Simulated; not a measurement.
# CoNiGe2: results and run times by method

The system is a crystal of composition CoNiGe2. A run at the r²SCAN level (8 atoms, 8×8×8 k mesh) took 7.6 min, on 4 threads of an Intel Xeon at 2.5 GHz (Skylake/Cascade Lake). Every run below took under ten minutes.

Cell: 8 atoms, space group P2_1, edges of 4.673, 4.690 and 4.675 Å, angles of 90°, 90.1° and 90°, 12.81 Å³ per atom. Single points with forces, stress, bands on a path, DOS, Bader charges, populations and fields on a grid, run with an electronic-structure code. Settings: an 8×8×8 k mesh; no spin polarisation. Each run used 4 threads of an Intel Xeon at 2.5 GHz (Skylake/Cascade Lake).
- PBE (plane waves to 420 eV with PAW): 4.1 min; no gap, pressure 0.0 GPa, largest force 0.002 eV/Å
- r²SCAN (plane waves to 500 eV with PAW): 7.6 min; no gap, pressure −6.1 GPa, largest force 0.112 eV/Å

No cost ratio is given, since the runs differ in settings.

The r²SCAN run was launched with `dft run input.yaml --threads 4 --pin off --max-ram 8192MiB --backend cpu --events-out ev --progress --plain --runs-dir out`.

Times are wall-clock times, each measured once on a host shared with other jobs, which makes it rough. The program was a development build of December 2026, and later builds may differ in speed. The results hold for the settings shown, and need not be converged.
